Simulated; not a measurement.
# How long does LC-ωPBE take for C2H6Cl2FHfN?

C2H6Cl2FHfN has 13 atoms, and is taken here as neutral and with spin multiplicity 3, which need not be its ground state. A run at the LC-ωPBE/x2c-TZVPPall level (389 basis functions) took 12 s, on one NVIDIA H100 GPU and 2 threads of an AMD EPYC 7R13 (Zen 3).

Neighbour distances include: Hf–Cl 2.36 Å, Hf–F 1.90 Å, Hf–N 1.99 Å, Hf–C 2.93 to 3.12 Å. Single points, run with an electronic-structure code. Settings: unrestricted. Each one ran with one NVIDIA H100 GPU and 2 threads of an AMD EPYC 7R13 (Zen 3).
- BLYP (def2-TZVPD, 340 functions; core potential; also forces): 15 s; energy −1202.98752 hartree, dipole 6.56 D
- LC-ωPBE (x2c-TZVPPall, 389 functions): 12 s; energy −16237.79742 hartree

No cost ratio is given, since the runs differ in settings.

The LC-ωPBE/x2c-TZVPPall run was launched with `dft run in.yaml --threads 2 --pin off --events-out ev --progress --plain --max-ram 22528MiB --backend cuda --devices 0, --max-vram 18GiB`.

Each time is the wall time of a single run on a host shared with other jobs, which makes it rough. Other jobs may have used the GPU too. The times of the program are those of a development build of December 2026. Unless noted, its times include a search for a lower state from other starts. The results hold for the settings shown, and need not be converged.
